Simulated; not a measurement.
# The cost of calculations on CH7B3BrN3

CH7B3BrN3 (SMILES CB1NBNB(Br)N1) has 15 atoms, and is taken here as neutral and with spin multiplicity 1. A run at the CCSD(T)/def2-SVP level (165 basis functions) took 3.5 min, on 2 threads of an Intel Xeon at 2.5 GHz (Skylake/Cascade Lake). Every run below took under five minutes.

Neighbour distances include: B–Br 1.95 Å, B–N 1.42 to 1.44 Å, B–C 1.58 Å, N–H 1.01 Å. Single points, run with an electronic-structure code. Hardware for each run: 2 threads of an Intel Xeon at 2.5 GHz (Skylake/Cascade Lake).
- PBE0 (def2-SVPD, 237 functions; also forces): 33 s; energy −2854.47279 hartree, HOMO–LUMO gap 7.95 eV, dipole 2.09 D
- MP2 (def2-TZVPP, 363 functions; 16 frozen orbitals): 52 s; energy −2853.54582 hartree, correlation energy −1.34704 hartree
- CCSD(T) (def2-SVP, 165 functions; 16 frozen orbitals): 3.5 min; energy −2852.76875 hartree, correlation energy −1.19246 hartree

No ratio to PBE0/def2-SVPD is drawn for MP2/def2-TZVPP or CCSD(T)/def2-SVP, since the runs differ in settings.

Another geometry was used too. Neighbour distances include: B–Br 1.90 Å, B–N 1.41 to 1.43 Å, B–C 1.59 Å, N–H 1.01 Å. Single point, computed with an electronic-structure code. Settings: def2-SVP (165 functions); no search from other starts. r²SCAN-D4 took 7.8 s on 2 threads of an Intel Xeon at 2.5 GHz (Skylake/Cascade Lake). Result: energy −2854.91400 hartree, HOMO–LUMO gap 6.61 eV.

The CCSD(T)/def2-SVP run was launched with `dft run input.yaml --threads 2 --pin off --max-ram 5220MiB --events-out events.jsonl --progress --plain --runs-dir runs`.

Times are wall-clock times, each measured once on a shared host, where other jobs can slow it. The times of the program are those of a development build of December 2026. Unless noted, its times include a search for a lower state from other starts. Results belong to these settings; their convergence is not shown here.
